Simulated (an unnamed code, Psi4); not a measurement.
The cost of calculations on HfCl4

HfCl4 (SMILES [Cl][Hf]([Cl])([Cl])[Cl]) has 5 atoms, and is taken here as neutral and with spin multiplicity 3, which need not be its ground state. A run at the CCSD(T)/def2-SVP level (104 basis functions) finished in 4.1 min in the unnamed code, on 1 thread of an AMD EPYC 9R45 (Zen 5).

Neighbour distances: Hf–Cl 2.32 Å. Single points, run with the unnamed code. Settings: def2-SVP (104 functions); unrestricted; core potential. Each one ran with 1 thread of an AMD EPYC 9R45 (Zen 5).

Method   Energy (hartree)  Correlation energy (hartree)  Wall time  Notes
PBE      −1887.63109       –                             44 s
revPBE   −1888.07113       –                             42 s
r²SCAN   −1888.27457       –                             3.2 min
HF       −1885.01050       –                             71 s
PBE0     −1887.73369       –                             89 s
MP2      −1885.71351       −0.70302                      96 s       20 frozen orbitals
CCSD(T)  −1885.78841       −0.77791                      4.1 min    20 frozen orbitals

No ratio to PBE is drawn for the higher levels, because of different settings or searches for a lower state. MP2 gives 90 % of the correlation energy of CCSD(T). The T1 diagnostic reaches 0.046, so coupled cluster is less dependable here than usual.

The geometry is the same as above. Single points, run with Psi4 1.11. Settings: def2-SVP (104 functions); unrestricted; core potential.

Method      Energy (hartree)  Correlation energy (hartree)  Notes
PBE         −1887.63109       –
r²SCAN      −1888.27440       –                             also forces
HSE06       −1887.80980       –
DSD-PBEP86  −1886.76502       –                             20 frozen orbitals; density fitting for correlation
MP2         −1885.72094       −0.72742                      20 frozen orbitals
MP3         −1885.76034       −0.76682                      20 frozen orbitals

The CCSD(T) run was launched with:
    dft run input.yaml --threads 1 --pin off --max-ram 3480MiB --events-out events.jsonl --progress --plain --runs-dir runs

Each time is the wall time of a single run on a shared host, where other jobs can slow it. The unnamed code was a development build of December 2026, and later builds may differ in speed. Unless noted, its times include a search for a lower state from other starts. Results belong to these settings; their convergence is not shown here.
